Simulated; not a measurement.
How long does CCSD(T) take for K2O2?

K2O2 has 4 atoms, and is taken here with a charge of −1 and with spin multiplicity 4, which need not be its ground state. A run at the CCSD(T)/def2-TZVPPD level (152 basis functions) finished in 12 s, on 4 threads of an AMD EPYC 9B45 (Zen 5), building on an earlier run.

Neighbour distances: K–K 5.03 Å, K–O 2.60 Å, O–O 1.34 Å. Single points, run with an electronic-structure code. Settings: unrestricted; no search from other starts. Each one ran with 4 threads of an AMD EPYC 9B45 (Zen 5).

Method     Basis                        Energy (hartree)  Correlation energy (hartree)  Wall time  Notes
BLYP-D4    def2-TZVPD (152 functions)   −1350.31752       –                             1.2 s      started from an earlier run
PBE-D4     def2-TZVPD (152 functions)   −1349.75018       –                             1.2 s      started from an earlier run
r²SCAN-D4  def2-TZVPD (152 functions)   −1350.18296       –                             4.1 s      started from an earlier run
HF         STO-3G (36 functions)        −1333.67958       –                             0.10 s
BHLYP-D4   def2-TZVPD (152 functions)   −1350.26654       –                             2.9 s      started from an earlier run
PBE0-D4    def2-TZVPD (152 functions)   −1349.82992       –                             2.8 s      started from an earlier run
ωB97M-V    def2-TZVPD (152 functions)   −1350.22324       –                             12 s       started from an earlier run
MP2        def2-TZVPD (152 functions)   −1348.85768       −0.79338                      0.85 s     12 frozen orbitals; started from an earlier run
RPA@PBE    def2-TZVPD (152 functions)   −1349.25965       −1.23688                      1.6 s      12 frozen orbitals; started from an earlier run
CCSD(T)    def2-TZVPPD (152 functions)  −1348.90722       −0.84291                      12 s       12 frozen orbitals; started from an earlier run

No ratio to PBE-D4/def2-TZVPD is drawn for the higher levels, because of different settings or a start from an earlier run. The highest filled level lies above zero in at least one run, where the extra charge is then held only by the finite basis.

The CCSD(T)/def2-TZVPPD run was launched with:
    dft run in.yaml --threads 4 --pin off --events-out ev --progress --plain --max-ram 3916MiB

Times are wall-clock times, each measured once on a shared host, where other jobs can slow it. The program was a development build of December 2026, and later builds may differ in speed. The results hold for the settings shown, and need not be converged.
